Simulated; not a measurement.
# SnGeHBrF2 at 2 levels of theory: results, times and hardware

SnGeHBrF2 has 6 atoms, and is taken here as neutral and with spin multiplicity 1. A run at the r²SCAN-D4/def2-SVP level (123 basis functions) took 1.4 s, on 2 threads of an Intel Xeon 6975P-C (Granite Rapids). Every run below took under ten seconds.

Neighbour distances: Ge–Br 2.37 Å, Sn–F 2.06 Å, Ge–F 1.99 Å. No bond of normal length joins GeBrF, SnF and H, which come within 2.16 Å. Single points, run with an electronic-structure code. Hardware for each run: 2 threads of an Intel Xeon 6975P-C (Granite Rapids).

| Method | Basis | Energy (hartree) | HOMO–LUMO gap (eV) | Wall time | Notes |
| --- | --- | --- | --- | --- | --- |
| r²SCAN-D4 | def2-SVP (123 functions) | −5065.09819 | 3.29 | 1.4 s | no search from other starts; core potential |
| HF | STO-3G (74 functions) | −10756.28239 | – | 0.70 s |  |

No ratio is drawn from the two times, since the runs differ in settings.

The r²SCAN-D4/def2-SVP run was launched with `dft run input.yaml --threads 2 --pin off --max-ram 4350MiB --events-out events.jsonl --progress --plain --runs-dir runs`.

Times are wall-clock times, each measured once on a host shared with other jobs, which makes it rough. The times of the program are those of a development build of December 2026. Unless noted, its times include a search for a lower state from other starts. Results belong to these settings; their convergence is not shown here.
